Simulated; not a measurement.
# What PBE and CCSD(T) cost for C4H

C4H has 5 atoms, and is taken here with a charge of −1 and with spin multiplicity 1. A run at the CCSD(T)/def2-TZVPPD level (165 basis functions) took 13 s, on 2 threads of an Arm Neoverse V2.

Neighbour distances: C–C 1.26 to 1.64 Å, C–H 1.08 Å. Single points, run with an electronic-structure code. Settings: def2-TZVPPD (165 functions). Each run used 2 threads of an Arm Neoverse V2.

| Method | Energy (hartree) | Correlation energy (hartree) | HOMO–LUMO gap (eV) | Wall time | Notes |
| --- | --- | --- | --- | --- | --- |
| PBE-D4 | −152.68274 | – | – | 1.4 s |  |
| r²SCAN-D4 | −152.77997 | – | – | 2.8 s |  |
| B3LYP-D4 | −152.88387 | – | – | 2.0 s |  |
| PBE0-D4 | −152.68165 | – | 4.45 | 1.8 s |  |
| ωB97M-V | −152.82348 | – | – | 6.0 s |  |
| CCSD(T) | −152.53128 | −0.64749 | – | 13 s | 4 frozen orbitals |

On like hardware and at like settings, r²SCAN-D4 took about 1.9 times as long as PBE-D4, ωB97M-V about 4.2 times and CCSD(T) about 8.6 times.

The CCSD(T) run was launched with `dft run in.yaml --threads 2 --pin off --events-out ev --progress --plain --max-ram 4352MiB`.

Each time is the wall time of a single run on a host shared with other jobs, which makes it rough. The times of the program are those of a development build of December 2026. Unless noted, its times include a search for a lower state from other starts. Results belong to these settings; their convergence is not shown here.
